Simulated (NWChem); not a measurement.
# What HF and B3LYP cost for C3H3O2

C3H3O2 (SMILES C=[C]C(=O)O) has 8 atoms, and is taken here as neutral and with spin multiplicity 2. A run at the B3LYP/6-31G* level (81 basis functions) took 57 s in NWChem, on 1 thread of an Intel Xeon 6975P-C (Granite Rapids). Every run below took under a minute.

Neighbour distances: C–O 1.21 to 1.33 Å, C–C 1.30 to 1.45 Å, O–H 0.97 Å, C–H 1.08 to 1.09 Å. Single points with forces, computed with NWChem 7.3.0. Settings: unrestricted. Each run used 1 thread of an Intel Xeon 6975P-C (Granite Rapids).

| Method | Basis | Energy (hartree) | Dipole (D) | Wall time | Notes |
| --- | --- | --- | --- | --- | --- |
| HF | 3-21G (51 functions) | −263.52221 | 0.76 | 6.3 s |  |
| B3LYP | 6-31G* (81 functions) | −266.47281 | 0.72 | 57 s | Cartesian functions |

No cost ratio is given, since the runs differ in settings. ⟨S²⟩ of the unrestricted determinant reaches 1.07, against 0.75 for a pure spin state.

The B3LYP/6-31G* run was launched with `nwchem mymol.nw > mymol.out`.

Each time is the wall time of a single run on a shared host, where other jobs can slow it. The results hold for the settings shown, and need not be converged.
